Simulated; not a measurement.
# Timings for CHFGe: PBE, CCSDT(Q) and more

CHFGe has 4 atoms, and is taken here as neutral and with spin multiplicity 5, which need not be its ground state. A run at the CCSDT(Q)/cc-pVDZ level (60 basis functions) finished in 15 s, on one NVIDIA H100 GPU and 2 threads of an AMD EPYC 7R13 (Zen 3).

Neighbour distances: Ge–C 1.95 Å, C–F 1.30 Å, Ge–H 1.58 Å. Single points, run with an electronic-structure code. Settings: cc-pVDZ (60 functions); unrestricted.

| Method | Energy (hartree) | Correlation energy (hartree) | Dipole (D) | Wall time | Hardware | Notes |
| --- | --- | --- | --- | --- | --- | --- |
| PBE | −2214.79255 | – | – | 1.1 s | 1 thread, AMD EPYC 7R13 (Zen 3) |  |
| r²SCAN | −2215.18557 | – | 1.05 | 3.5 s | 1 thread, AMD EPYC 7R13 (Zen 3) | also forces |
| HF | −2213.02186 | – | – | 0.87 s | 1 thread, AMD EPYC 7R13 (Zen 3) |  |
| B3LYP | −2215.29298 | – | – | 1.8 s | 1 thread, AMD EPYC 7R13 (Zen 3) |  |
| CAM-B3LYP | −2215.32189 | – | – | 2.1 s | 1 thread, AMD EPYC 7R13 (Zen 3) |  |
| PBE0 | −2214.85246 | – | 1.15 | 2.3 s | 1 thread, AMD EPYC 7R13 (Zen 3) | also forces |
| B2PLYP | −2214.71816 | – | – | 2.2 s | 1 thread, AMD EPYC 7R13 (Zen 3) | 16 frozen orbitals |
| RPA@PBE | −2213.52984 | −0.55260 | – | 2.1 s | 1 thread, AMD EPYC 7R13 (Zen 3) | 16 frozen orbitals |
| CCSD(T) | −2213.38119 | −0.35932 | – | 9.5 s | 1 thread, AMD EPYC 7R13 (Zen 3) | 16 frozen orbitals; also forces |
| CCSDT(Q) | −2213.38299 | −0.36112 | – | 15 s | 1 × NVIDIA H100 + 2 threads, AMD EPYC 7R13 (Zen 3) | 16 frozen orbitals |

No ratio to PBE is drawn for the higher levels, because of different hardware or settings or searches for a lower state. CCSDT(Q) lies 1.80 millihartree below CCSD(T).

The CCSDT(Q) run was launched with `dft run in.yaml --threads 2 --pin off --events-out ev --progress --plain --max-ram 15360MiB --backend cuda --devices 0, --max-vram 18GiB`.

Each time is the wall time of a single run on a shared host, where other jobs can slow it. Other jobs may have used the GPU too. The times of the program are those of a development build of December 2026. Unless noted, its times include a search for a lower state from other starts. The results hold for the settings shown, and need not be converged.
